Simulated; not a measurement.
# C3H8B at 2 levels of theory: results, times and hardware

C3H8B (SMILES [CH2]BCC) has 12 atoms, and is taken here as neutral and with spin multiplicity 2. A run at the r²SCAN-D4/def2-SVP level (96 basis functions) needed 2.5 s, on 2 threads of an Arm Neoverse V2. Every run below took under ten seconds.

Neighbour distances: C–C 1.53 Å, B–C 1.49 to 1.59 Å, C–H 1.08 to 1.10 Å, B–H 1.18 Å. Single points, run with an electronic-structure code. Settings: unrestricted. Each run used 2 threads of an Arm Neoverse V2.

| Method | Basis | Energy (hartree) | Wall time | Notes |
| --- | --- | --- | --- | --- |
| r²SCAN-D4 | def2-SVP (96 functions) | −143.71631 | 2.5 s | no search from other starts |
| HF | STO-3G (28 functions) | −141.20507 | 0.10 s |  |

No cost ratio is given, since the runs differ in settings.

The r²SCAN-D4/def2-SVP run was launched with `dft run input.yaml --threads 2 --pin off --max-ram 4350MiB --events-out events.jsonl --progress --plain --runs-dir runs`.

Times are wall-clock times, each measured once on a shared host, where other jobs can slow it. The times of the program are those of a development build of December 2026. Unless noted, its times include a search for a lower state from other starts. The results hold for the settings shown, and need not be converged.
